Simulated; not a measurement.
# How long does r²SCAN take for KLaO2?

The system is a crystal of composition KLaO2. A relaxation of cell and atoms at the r²SCAN level (4 atoms, 9×9×9 k mesh) took 83 s, on 1 thread of an Arm Neoverse V1. Every run below took under five minutes.

Starting cell: 4 atoms, space group R-3m, edges of 6.562 Å, angles of 32.9°, 18.53 Å³ per atom. Relaxations of cell and atoms, computed with an electronic-structure code. Settings: a 9×9×9 k mesh; no spin polarisation.

| Method | Basis | Relaxed volume (Å³/atom) | Gap (eV) | Wall time | Hardware |
| --- | --- | --- | --- | --- | --- |
| PBE | PAW, 420 eV | 18.99 | 3.92 | 58 s | 1 thread, Arm Neoverse V2 |
| r²SCAN | PAW, 500 eV | 18.60 | 4.31 | 83 s | 1 thread, Arm Neoverse V1 |

No ratio is drawn from the two times, since the runs differ in hardware and settings.

The r²SCAN run was launched with `dft run input.yaml --threads 1 --pin off --max-ram 2560MiB --backend cpu --events-out ev --progress --plain --runs-dir out`.

Times are wall-clock times, each measured once on a shared host, where other jobs can slow it. The times of the program are those of a development build of December 2026. Gaps are read on the k mesh, which can miss the band edges. Results belong to these settings; their convergence is not shown here.
